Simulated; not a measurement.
What PBE and CCSD(T) cost for CH6ClSi2

CH6ClSi2 has 10 atoms, and is taken here with a charge of −1 and with spin multiplicity 1. A run at the CCSD(T)/def2-SVP level (98 basis functions) finished in 3.0 s, on 1 thread of an AMD EPYC 9R45 (Zen 5). Every run below took under ten seconds.

Neighbour distances include: Si–Cl 2.25 Å, Si–Si 2.40 Å, Si–C 1.96 Å, Si–H 1.51 to 1.52 Å. Single points, computed with an electronic-structure code. Settings: def2-SVP (98 functions). Each one ran with 1 thread of an AMD EPYC 9R45 (Zen 5).

Method   Energy (hartree)  Correlation energy (hartree)  Wall time  Notes
BLYP     −1080.55220       –                             0.90 s
PBE      −1080.05611       –                             0.88 s
r²SCAN   −1080.50449       –                             1.6 s
HF       −1078.41344       –                             0.44 s
B3LYP    −1080.66758       –                             1.1 s
PBE0-D4  −1080.17573       –                             1.1 s
ωB97M-V  −1080.50987       –                             4.8 s
B2PLYP   −1080.14411       –                             1.9 s      16 frozen orbitals
MP2      −1078.89449       −0.48104                      0.58 s     16 frozen orbitals
RPA@PBE  −1079.23870       −0.86262                      1.4 s      16 frozen orbitals
CCSD(T)  −1078.97458       −0.56114                      3.0 s      16 frozen orbitals

At the same numerical settings on the same kind of machine, ωB97M-V took about 2.9 times as long as r²SCAN, B2PLYP about 1.1 times and RPA@PBE about 0.84 times. A ratio under one can come from fewer iterations or a quieter host. No ratio to r²SCAN is drawn for MP2 or CCSD(T), because of different settings or a very short run. MP2 gives 86 % of the correlation energy of CCSD(T).

The CCSD(T) run was launched with:
    dft run molecule.yaml --threads 1 --pin off --max-ram 3480MiB --events-out events.jsonl --progress --plain --runs-dir runs

Times are wall-clock times, each measured once on a shared host, where other jobs can slow it. The times of the program are those of a development build of December 2026. Unless noted, its times include a search for a lower state from other starts. Results belong to these settings; their convergence is not shown here.
